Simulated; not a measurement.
# The cost of calculations on TaGe

TaGe has 2 atoms, and is taken here with a charge of +1 and with spin multiplicity 3, which need not be its ground state. A run at the CCSD(T)/def2-QZVPP level (170 basis functions) needed 46 s, on one NVIDIA H100 GPU and 2 threads of an AMD EPYC 7R13 (Zen 3). Every run below took under five minutes.

Neighbour distances: Ta–Ge 2.51 Å. Single points, computed with an electronic-structure code. Settings: core potential.

| Method | Basis | Energy (hartree) | Correlation energy (hartree) | Wall time | Hardware | Notes |
| --- | --- | --- | --- | --- | --- | --- |
| PBE | def2-SVP (64 functions) | −2133.04281 | – | 48 s | 1 thread, Arm Neoverse V2 | unrestricted |
| r²SCAN | def2-SVP (64 functions) | −2133.34198 | – | 3.5 min | 1 thread, Arm Neoverse V2 | unrestricted; also forces |
| HF | def2-SVP (64 functions) | −2131.14444 | – | 18 s | 1 thread, Arm Neoverse V2 | unrestricted |
| B3LYP | def2-SVP (64 functions) | −2133.38848 | – | 50 s | 1 thread, Arm Neoverse V2 | unrestricted |
| CAM-B3LYP | def2-SVP (64 functions) | −2133.37775 | – | 77 s | 1 thread, Arm Neoverse V2 | unrestricted |
| HSE06 | def2-SVP (64 functions) | −2133.04494 | – | 59 s | 1 thread, Arm Neoverse V2 | unrestricted |
| B2PLYP | def2-SVP (64 functions) | −2132.71086 | – | 62 s | 1 thread, Arm Neoverse V2 | 18 frozen orbitals; unrestricted |
| RPA@PBE | def2-SVP (64 functions) | −2131.36639 | −0.28844 | 72 s | 1 thread, Arm Neoverse V2 | 18 frozen orbitals; unrestricted |
| CCSD(T) | def2-TZVPP (104 functions) | −2131.59062 | −0.22030 | 2.2 min | 1 × NVIDIA H100 + 2 threads, AMD EPYC 7R13 (Zen 3) | 18 frozen orbitals; restricted open-shell |
| CCSD(T) | def2-QZVPP (170 functions) | −2131.64126 | −0.22845 | 46 s | 1 × NVIDIA H100 + 2 threads, AMD EPYC 7R13 (Zen 3) | 18 frozen orbitals; restricted open-shell |
| CCSDT(Q) | def2-SVP (64 functions) | −2131.29094 | −0.19591 | 2.4 min | 1 thread, Arm Neoverse V2 | 18 frozen orbitals; restricted open-shell |

No ratio to PBE/def2-SVP is drawn for the higher levels, because of different hardware or settings or searches for a lower state. ⟨S²⟩ of the unrestricted determinant reaches 3.58, against 2.00 for a pure spin state. The T1 diagnostic reaches 0.094, so coupled cluster is less dependable here than usual.

The CCSD(T)/def2-QZVPP run was launched with `dft run in.yaml --threads 2 --pin off --events-out ev --progress --plain --max-ram 24576MiB --backend cuda --devices 0, --max-vram 18GiB`.

Each time is the wall time of a single run on a shared host, where other jobs can slow it. Other jobs may have used the GPU too. The times of the program are those of a development build of December 2026. Unless noted, its times include a search for a lower state from other starts. The results hold for the settings shown, and need not be converged.
